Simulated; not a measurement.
# The cost of calculations on CNPSe

CNPSe (SMILES [C-]#[N+]P=[Se]) has 4 atoms, and is taken here as neutral and with spin multiplicity 1. A run at the CCSD(T)/def2-TZVPP level (152 basis functions) finished in 1.7 min, on 1 thread of an Intel Xeon at 2.5 GHz (Skylake/Cascade Lake). Every run below took under five minutes.

Neighbour distances: P–Se 2.06 Å, P–N 1.72 Å, C–N 1.19 Å. Single points, run with an electronic-structure code. Each run used 1 thread of an Intel Xeon at 2.5 GHz (Skylake/Cascade Lake).
- PBE0 (def2-TZVPD, 174 functions; also forces): 18 s; energy −2835.24870 hartree, HOMO–LUMO gap 3.37 eV, dipole 1.98 D
- CCSD(T) (def2-TZVPP, 152 functions; 16 frozen orbitals): 1.7 min; energy −2833.69555 hartree, correlation energy −0.77592 hartree

No ratio is drawn from the two times, since the runs differ in settings.

Another geometry was used too. Neighbour distances: P–Se 2.08 Å, P–N 1.67 Å, C–N 1.17 Å. Single point, computed with an electronic-structure code. Settings: def2-SVP (78 functions); no search from other starts. r²SCAN-D4 took 6.0 s on 1 thread of an Intel Xeon at 2.5 GHz (Skylake/Cascade Lake). Result: energy −2835.16494 hartree.

A busy host probably lengthened the run of r²SCAN-D4.

The CCSD(T)/def2-TZVPP run was launched with `dft run input.yaml --threads 1 --pin off --max-ram 2610MiB --events-out events.jsonl --progress --plain --runs-dir runs`.

Each time is the wall time of a single run on a host shared with other jobs, which makes it rough. The program was a development build of December 2026, and later builds may differ in speed. Unless noted, its times include a search for a lower state from other starts. The results hold for the settings shown, and need not be converged.
